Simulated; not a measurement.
What PBEsol and HSE06 cost for YGa31As32

The system is a supercell of composition YGa31As32. A run at the HSE06 level (64 atoms, 1×1×1 shifted k mesh) finished in 39 s, on one NVIDIA GB200 GPU and 8 threads of an Arm Neoverse V2. Every run below took under a minute.

Cell: 64 atoms, edges of 11.320 Å, angles of 90°, 22.67 Å³ per atom. Single point with forces, populations and analysis of states, run with an electronic-structure code. Settings: plane waves to 420 eV with PAW; a 1×1×1 shifted k mesh; no spin polarisation; symmetry off. HSE06 took 39 s on one NVIDIA GB200 GPU and 8 threads of an Arm Neoverse V2. Result: largest force 0.092 eV/Å.

At one k point in this cell, the results of HSE06 may be off.

Starting cell: 64 atoms, edges of 11.320 Å, angles of 90°, 22.67 Å³ per atom. Its atoms' positions may differ from those above. Relaxation of the atoms, run with an electronic-structure code. Further output: populations. Settings: plane waves to 420 eV with PAW; a 1×1×1 shifted k mesh; no spin polarisation; symmetry off. PBEsol took 5.0 s on one NVIDIA GB200 GPU and 8 threads of an Arm Neoverse V2. Result: gap 1.33 eV.

The HSE06 run was launched with:
    dft run in.yaml --threads 8 --pin off --max-ram 118750MiB --runs-dir r --events-out ev --progress --plain --backend cuda --devices 0, --max-vram 170GiB

Each time is the wall time of a single run on a shared host, where other jobs can slow it. Other jobs may have used the GPU too. The times of the program are those of a development build of December 2026. Gaps lie between the cell's highest filled and lowest empty level on the k mesh. The results hold for the settings shown, and need not be converged.
